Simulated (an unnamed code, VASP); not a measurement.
# Tl3O at 2 levels of theory: results, times and hardware

The system is a crystal of composition Tl3O. A relaxation of cell and atoms at the r²SCAN level (4 atoms, 10×10×10 k mesh) finished in 62 s in the unnamed code, on 1 thread of an Arm Neoverse V2.

Starting cell: 4 atoms, space group Pm-3m, edges of 4.525 Å, angles of 90°, 23.17 Å³ per atom. Relaxation of cell and atoms, run with the unnamed code. Settings: plane waves to 500 eV with PAW; a 10×10×10 k mesh; no spin polarisation. r²SCAN took 62 s on 1 thread of an Arm Neoverse V2. Result: relaxed volume 23.31 Å³/atom, no gap.

Another cell: 4 atoms, space group Pm-3m, edges of 4.631 Å, angles of 90°, 24.84 Å³ per atom. Single point, run with VASP 6.6.1. Settings: plane waves to 600 eV with PAW (O, Tl_d); a 4×4×4 k mesh; no spin polarisation; PBE, with 1 MPI rank on an Intel Xeon. Result: no gap, pressure −0.5 GPa.

The r²SCAN run was launched with `dft run input.yaml --threads 1 --pin off --max-ram 2560MiB --backend cpu --events-out ev --progress --plain --runs-dir out`.

Each time is the wall time of a single run on a shared host, where other jobs can slow it. The unnamed code was a development build of December 2026, and later builds may differ in speed. The results hold for the settings shown, and need not be converged.
